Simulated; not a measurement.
# What PBE and CCSD(T) cost for Ca2O2

Ca2O2 has 4 atoms, and is taken here as neutral and with spin multiplicity 1. A run at the CCSD(T)/def2-TZVPP level (134 basis functions) took 9.5 s, on 4 threads of an Intel Xeon 6975P-C (Granite Rapids), building on an earlier run. Every run below took under ten seconds.

Neighbour distances: Ca–Ca 3.25 Å, Ca–O 2.15 Å, O–O 1.49 Å. Single points, run with an electronic-structure code. Settings: no search from other starts; started from an earlier run. Each one ran with 4 threads of an Intel Xeon 6975P-C (Granite Rapids).

| Method | Basis | Energy (hartree) | Correlation energy (hartree) | HOMO–LUMO gap (eV) | Dipole (D) | Wall time | Notes |
| --- | --- | --- | --- | --- | --- | --- | --- |
| PBE-D4 | def2-TZVP (134 functions) | −1505.10961 | – | 0.71 | 0.25 | 0.95 s | also forces |
| B97M-V | def2-TZVP (134 functions) | −1505.30644 | – | 0.71 | – | 2.5 s |  |
| r²SCAN-D4 | def2-TZVP (134 functions) | −1505.54505 | – | 0.76 | – | 1.6 s |  |
| B3LYP-D4 | def2-TZVP (134 functions) | −1505.72881 | – | 1.31 | – | 1.0 s |  |
| PBE0-D4 | def2-TZVP (134 functions) | −1505.17339 | – | 1.49 | – | 0.90 s |  |
| CCSD(T) | def2-TZVPP (134 functions) | −1504.24046 | −0.96522 | – | – | 9.5 s | 12 frozen orbitals |

No ratio to PBE-D4/def2-TZVP is drawn for the higher levels, since the runs differ in settings.

The CCSD(T)/def2-TZVPP run was launched with `dft run in.yaml --threads 4 --pin off --events-out ev --progress --plain --max-ram 3916MiB`.

Times are wall-clock times, each measured once on a shared host, where other jobs can slow it. The times of the program are those of a development build of December 2026. Results belong to these settings; their convergence is not shown here.
